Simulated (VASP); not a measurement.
# CsRe: results and run times by method

The system is a crystal of composition CsRe. A run at the r²SCAN level (2 atoms, 7×7×7 k mesh) needed 6.7 min in VASP, with 1 MPI rank on an Intel Xeon Platinum 8259CL (Cascade Lake).

Cell: 2 atoms, space group F-43m, edges of 4.840 Å, angles of 60°, 40.08 Å³ per atom. Single points with bands on a path, computed with VASP 6.6.1. Settings: plane waves to 520 eV with PAW (Cs_sv, Re); a 7×7×7 k mesh; no spin polarisation. Hardware for each run: 1 MPI rank on an Intel Xeon Platinum 8259CL (Cascade Lake).

| Method | Gap (eV) | Pressure (GPa) | Wall time |
| --- | --- | --- | --- |
| LDA | none | −4.0 | 68 s |
| PBE | none | −0.8 | 82 s |
| TPSS | none | −1.3 | 5.9 min |
| r²SCAN | none | −1.3 | 6.7 min |

No ratio to PBE is drawn for TPSS or r²SCAN, because of possibly different loads on the hosts.

The r²SCAN run was launched with `mpirun -np 1 vasp_std > vasp.out`.

Times are wall-clock times, each measured once on a shared host, where other jobs can slow it. Results belong to these settings; their convergence is not shown here.
